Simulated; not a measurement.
# CH2FInSi: results and run times by method

CH2FInSi (SMILES C=[Si-][In+][F]) has 6 atoms, and is taken here as neutral and with spin multiplicity 1. A run at the r²SCAN-D4/def2-SVP level (82 basis functions) finished in 0.86 s, on 2 threads of an Intel Xeon 6975P-C (Granite Rapids). Every run below took under ten seconds.

Neighbour distances: In–Si 3.01 Å, In–F 2.09 Å, Si–C 1.76 Å, C–H 1.08 Å. Single points, computed with an electronic-structure code. Hardware for each run: 2 threads of an Intel Xeon 6975P-C (Granite Rapids).
- r²SCAN-D4 (def2-SVP, 82 functions; no search from other starts; core potential): 0.86 s; energy −618.51893 hartree, HOMO–LUMO gap 2.52 eV
- HF (STO-3G, 48 functions): 0.40 s; energy −6104.90300 hartree

No cost ratio is given, since the runs differ in settings.

The r²SCAN-D4/def2-SVP run was launched with `dft run input.yaml --threads 2 --pin off --max-ram 4350MiB --events-out events.jsonl --progress --plain --runs-dir runs`.

Each time is the wall time of a single run on a shared host, where other jobs can slow it. The program was a development build of December 2026, and later builds may differ in speed. Unless noted, its times include a search for a lower state from other starts. The results hold for the settings shown, and need not be converged.
